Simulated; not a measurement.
# How long does CCSD(T) take for C2H5NSi?

C2H5NSi has 9 atoms, and is taken here as neutral and with spin multiplicity 1. A run at the CCSD(T)/def2-TZVPP level (205 basis functions) needed 76 s, on 2 threads of an Arm Neoverse V1.

Neighbour distances include: Si–N 1.70 Å, Si–C 1.67 Å, C–C 1.31 Å, Si–H 1.47 Å. Single points, run with an electronic-structure code. Settings: def2-TZVPP (205 functions). Each run used 2 threads of an Arm Neoverse V1.

| Method | Energy (hartree) | Correlation energy (hartree) | HOMO–LUMO gap (eV) | Wall time | Notes |
| --- | --- | --- | --- | --- | --- |
| PBE-D4 | −423.14584 | – | – | 2.4 s |  |
| r²SCAN-D4 | −423.35693 | – | – | 4.7 s |  |
| B3LYP-D4 | −423.49980 | – | – | 2.7 s |  |
| PBE0-D4 | −423.17984 | – | 4.77 | 3.0 s |  |
| ωB97M-V | −423.38015 | – | – | 9.5 s |  |
| CCSD(T) | −422.73181 | −0.70908 | – | 76 s | 8 frozen orbitals |

At the same numerical settings on the same kind of machine, r²SCAN-D4 took about 2.0 times as long as PBE-D4, ωB97M-V about 4.0 times and CCSD(T) about 32 times.

The CCSD(T) run was launched with `dft run in.yaml --threads 2 --pin off --events-out ev --progress --plain --max-ram 4352MiB`.

Times are wall-clock times, each measured once on a host shared with other jobs, which makes it rough. The times of the program are those of a development build of December 2026. Unless noted, its times include a search for a lower state from other starts. Results belong to these settings; their convergence is not shown here.
